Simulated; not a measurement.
# Si47CO96: results and run times by method

The system is a supercell of composition Si47CO96 with a charge of +1 per cell. A run at the r²SCAN level (144 atoms, 1×1×1 k mesh) finished in 1.8 min, on 8 threads of an Intel Xeon Platinum 8259CL (Cascade Lake). Every run below took under ten minutes.

Cell: 144 atoms, edges of 11.362, 14.372 and 14.189 Å, angles of 90°, 90° and 108.4°, 15.27 Å³ per atom. Single points with forces, run with an electronic-structure code. Settings: spin-polarised; total moment held. Each run used 8 threads of an Intel Xeon Platinum 8259CL (Cascade Lake).

| Method | Basis | k mesh | Gap (eV) | Largest force (eV/Å) | Net moment (μB) | Wall time | Notes |
| --- | --- | --- | --- | --- | --- | --- | --- |
| PBE | PAW (an earlier set), 420 eV | 2×2×2 shifted | 0.01 | 0.061 | 1.00 | 7.0 min | started from an earlier run; also populations, field gradients and analysis of states |
| r²SCAN | PAW (an earlier set), 500 eV | 1×1×1 | 0.07 | 0.289 | 1.00 | 1.8 min |  |

No cost ratio is given, since the runs differ in settings.

The r²SCAN run was launched with `dft run input.yaml --threads 8 --pin off --max-ram 19783MiB --backend cpu --events-out ev --progress --plain --runs-dir out`.

Each time is the wall time of a single run on a shared host, where other jobs can slow it. The program was a development build of December 2026, and later builds may differ in speed. With spin, its times can include a search for a lower state. Gaps lie between the cell's highest filled and lowest empty level on the k mesh. The results hold for the settings shown, and need not be converged.
